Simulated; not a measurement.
How long does r²SCAN take for CH5BGe?

CH5BGe (SMILES [BH][GeH+][CH3]) has 8 atoms, and is taken here with a charge of +1 and with spin multiplicity 2. A run at the r²SCAN-D4/def2-SVP level (85 basis functions) took 1.1 s, on 2 threads of an Intel Xeon 6975P-C (Granite Rapids).

Neighbour distances include: Ge–C 1.97 Å, B–Ge 1.91 Å, Ge–H 1.51 Å, C–H 1.09 Å. Single points, run with an electronic-structure code. Settings: unrestricted. Each run used 2 threads of an Intel Xeon 6975P-C (Granite Rapids).

Method     Basis                    Energy (hartree)  Wall time  Notes
r²SCAN-D4  def2-SVP (85 functions)  −2142.22299       1.1 s      no search from other starts
HF         STO-3G (33 functions)    −2116.17495       0.18 s

No ratio is drawn from the two times, since the runs differ in settings.

The r²SCAN-D4/def2-SVP run was launched with:
    dft run input.yaml --threads 2 --pin off --max-ram 4350MiB --events-out events.jsonl --progress --plain --runs-dir runs

Each time is the wall time of a single run on a host shared with other jobs, which makes it rough. The times of the program are those of a development build of December 2026. Unless noted, its times include a search for a lower state from other starts. The results hold for the settings shown, and need not be converged.
